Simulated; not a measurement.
# The cost of calculations on C4H8Cl2

C4H8Cl2 has 14 atoms, and is taken here with a charge of −1 and with spin multiplicity 2. A run at the BHLYP-D3(BJ)/pc-2 level (300 basis functions) finished in 46 s, on 4 threads of an Arm Neoverse V1. Every run below took under a minute.

Neighbour distances: C–Cl 1.78 to 1.80 Å, C–C 1.51 to 1.52 Å, C–H 1.09 Å. Single point, computed with an electronic-structure code. Settings: pc-2 (300 functions); unrestricted. BHLYP-D3(BJ) took 46 s on 4 threads of an Arm Neoverse V1. Result: energy −1077.59228 hartree.

Another geometry was used too. Neighbour distances: C–Cl 1.77 to 1.79 Å, C–C 1.51 to 1.52 Å, C–H 1.09 to 1.10 Å. Single point with forces, computed with an electronic-structure code. Settings: def2-TZVP (246 functions); unrestricted. B97M-V took 52 s on 2 threads of an AMD EPYC 7R13 (Zen 3). Result: energy −1077.43099 hartree.

The BHLYP-D3(BJ)/pc-2 run was launched with `dft run run.yaml --threads 4 --pin off --max-ram 12180MiB --events-out events.jsonl --progress --plain --runs-dir runs`.

Each time is the wall time of a single run on a host shared with other jobs, which makes it rough. The times of the program are those of a development build of December 2026. Unless noted, its times include a search for a lower state from other starts. Results belong to these settings; their convergence is not shown here.
